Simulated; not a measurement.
Al32As31 at 2 levels of theory: results, times and hardware

The system is a supercell of composition Al32As31. A run at the HSE06 level (63 atoms, 1×1×1 shifted k mesh) finished in 78 s, on one NVIDIA GB300 GPU and 8 threads of an Arm Neoverse V2. Every run below took under five minutes.

Cell: 63 atoms, edges of 11.348 Å, angles of 90°, 23.20 Å³ per atom. Single point with forces, populations and analysis of states, computed with an electronic-structure code. Settings: plane waves to 420 eV with PAW; a 1×1×1 shifted k mesh; spin-polarised; symmetry off. HSE06 took 78 s on one NVIDIA GB300 GPU and 8 threads of an Arm Neoverse V2. Result: largest force 0.169 eV/Å.

At one k point in this cell, the results of HSE06 may be off.

Starting cell: 63 atoms, edges of 11.348 Å, angles of 90°, 23.20 Å³ per atom. Its atoms' positions may differ from those above. Relaxation of the atoms, run with an electronic-structure code. Further output: populations. Settings: plane waves to 420 eV with PAW; a 1×1×1 shifted k mesh; spin-polarised; symmetry off. PBEsol took 11 s on one NVIDIA GB300 GPU and 8 threads of an Arm Neoverse V2. Result: gap 0.46 eV, net moment 1.00 μB.

The HSE06 run was launched with:
    dft run in.yaml --threads 8 --pin off --max-ram 118750MiB --runs-dir r --events-out ev --progress --plain --backend cuda --devices 0,

Times are wall-clock times, each measured once on a host shared with other jobs, which makes it rough. Other jobs may have used the GPU too. The program was a development build of December 2026, and later builds may differ in speed. With spin, its times can include a search for a lower state. Gaps lie between the cell's highest filled and lowest empty level on the k mesh. The results hold for the settings shown, and need not be converged.
